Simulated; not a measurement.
# Timings for C5H5F3: BLYP, CCSD(T) and more

C5H5F3 (SMILES FC1=CCCC1(F)F) has 13 atoms, and is taken here as neutral and with spin multiplicity 1. A run at the CCSD(T)/def2-SVP level (137 basis functions) finished in 31 s, on 4 threads of an Arm Neoverse V2. Every run below took under a minute.

Neighbour distances: C–F 1.32 to 1.37 Å, C–C 1.32 to 1.54 Å, C–H 1.08 to 1.09 Å. Single points, run with an electronic-structure code. Each one ran with 4 threads of an Arm Neoverse V2.

| Method | Basis | Energy (hartree) | Correlation energy (hartree) | HOMO–LUMO gap (eV) | Dipole (D) | Wall time | Notes |
| --- | --- | --- | --- | --- | --- | --- | --- |
| BLYP-D4 | def2-TZVPP (318 functions) | −493.16719 | – | 5.33 | – | 3.2 s |  |
| revPBE-D4 | def2-TZVPP (318 functions) | −493.13272 | – | 5.37 | – | 3.2 s |  |
| B97M-V | def2-TZVPP (318 functions) | −493.15764 | – | 5.93 | – | 15 s |  |
| r²SCAN-D4 | def2-TZVPP (318 functions) | −493.02403 | – | 5.79 | 3.39 | 8.0 s | also forces |
| HSE06-D4 | def2-TZVPP (318 functions) | −492.72882 | – | 6.84 | – | 5.5 s |  |
| PBE0-D4 | def2-TZVPP (318 functions) | −492.75232 | – | 7.63 | – | 5.0 s |  |
| ωB97X-V | def2-TZVPP (318 functions) | −493.10726 | – | 12.26 | – | 12 s |  |
| PBE-QIDH | def2-TZVPP (318 functions) | −492.67545 | – | – | – | 11 s | 8 frozen orbitals |
| MP2 | def2-TZVPP (318 functions) | −492.29228 | −1.54133 | – | – | 7.5 s | 8 frozen orbitals |
| RPA@PBE | def2-TZVPP (318 functions) | −493.04775 | −2.38733 | – | – | 12 s | 8 frozen orbitals |
| CCSD(T) | def2-SVP (137 functions) | −491.44974 | −1.28941 | – | – | 31 s | 8 frozen orbitals |

With matching settings and hardware, PBE-QIDH/def2-TZVPP took about 3.5 times as long as BLYP-D4/def2-TZVPP, MP2/def2-TZVPP about 2.4 times and RPA@PBE/def2-TZVPP about 3.6 times. No ratio to BLYP-D4/def2-TZVPP is drawn for r²SCAN-D4/def2-TZVPP or CCSD(T)/def2-SVP, since the runs differ in settings.

The CCSD(T)/def2-SVP run was launched with `dft run in.yaml --threads 4 --pin off --events-out ev --progress --plain --max-ram 11315MiB`.

Times are wall-clock times, each measured once on a host shared with other jobs, which makes it rough. The times of the program are those of a development build of December 2026. Unless noted, its times include a search for a lower state from other starts. The results hold for the settings shown, and need not be converged.
